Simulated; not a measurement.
# CH2MgN at 6 levels of theory: results, times and hardware

CH2MgN has 5 atoms, and is taken here as neutral and with spin multiplicity 2. A run at the CCSD(T)/def2-TZVPP level (122 basis functions) needed 42 s, on 2 threads of an Arm Neoverse V2. Every run below took under a minute.

Neighbour distances include: Mg–N 1.96 Å, Mg–C 2.47 Å, C–N 1.30 Å, Mg–H 2.06 Å. Single points, computed with an electronic-structure code. Settings: def2-TZVPP (122 functions); unrestricted. Each one ran with 2 threads of an Arm Neoverse V2.

| Method | Energy (hartree) | Correlation energy (hartree) | Wall time | Notes |
| --- | --- | --- | --- | --- |
| PBE-D4 | −293.84659 | – | 2.8 s |  |
| r²SCAN-D4 | −294.00483 | – | 6.5 s |  |
| B3LYP-D4 | −294.11180 | – | 3.4 s |  |
| PBE0-D4 | −293.86708 | – | 3.2 s |  |
| ωB97M-V | −294.03368 | – | 9.5 s |  |
| CCSD(T) | −293.63290 | −0.58009 | 42 s | 3 frozen orbitals |

No ratio to PBE-D4 is drawn for the higher levels, because of different settings or searches for a lower state.

The CCSD(T) run was launched with `dft run in.yaml --threads 2 --pin off --events-out ev --progress --plain --max-ram 4352MiB`.

Times are wall-clock times, each measured once on a host shared with other jobs, which makes it rough. The times of the program are those of a development build of December 2026. Unless noted, its times include a search for a lower state from other starts. Results belong to these settings; their convergence is not shown here.
